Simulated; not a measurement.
What PBE and CCSD(T) cost for NbB8

NbB8 has 9 atoms, and is taken here as neutral and with spin multiplicity 4, which need not be its ground state. A run at the CCSD(T)/def2-SVP level (143 basis functions) took 3.1 min, on 4 threads of an Arm Neoverse V1, building on an earlier run.

Neighbour distances: Nb–B 2.08 Å, B–B 1.56 to 1.95 Å. Single points, computed with an electronic-structure code. Settings: unrestricted; no search from other starts; core potential; started from an earlier run. Each one ran with 4 threads of an Arm Neoverse V1.

Method     Basis                      Energy (hartree)  Correlation energy (hartree)  Wall time  Notes
BLYP-D4    def2-TZVP (288 functions)  −255.47596        –                             26 s
PBE-D4     def2-TZVP (288 functions)  −255.30502        –                             11 s
r²SCAN-D4  def2-TZVP (288 functions)  −255.48447        –                             57 s
PBE0-D4    def2-TZVP (288 functions)  −255.29084        –                             47 s
PBE-QIDH   def2-TZVP (288 functions)  −255.13717        –                             35 s       8 frozen orbitals
MP2        def2-TZVP (288 functions)  −254.66702        −1.09477                      22 s       8 frozen orbitals
CCSD(T)    def2-SVP (143 functions)   −254.35669        −1.00787                      3.1 min    8 frozen orbitals

No ratio to PBE-D4/def2-TZVP is drawn for the higher levels, because of different settings or a start from an earlier run. ⟨S²⟩ of the unrestricted determinant reaches 4.43, against 3.75 for a pure spin state.

The CCSD(T)/def2-SVP run was launched with:
    dft run in.yaml --threads 4 --pin off --events-out ev --progress --plain --max-ram 4787MiB

Times are wall-clock times, each measured once on a host shared with other jobs, which makes it rough. The times of the program are those of a development build of December 2026. The results hold for the settings shown, and need not be converged.
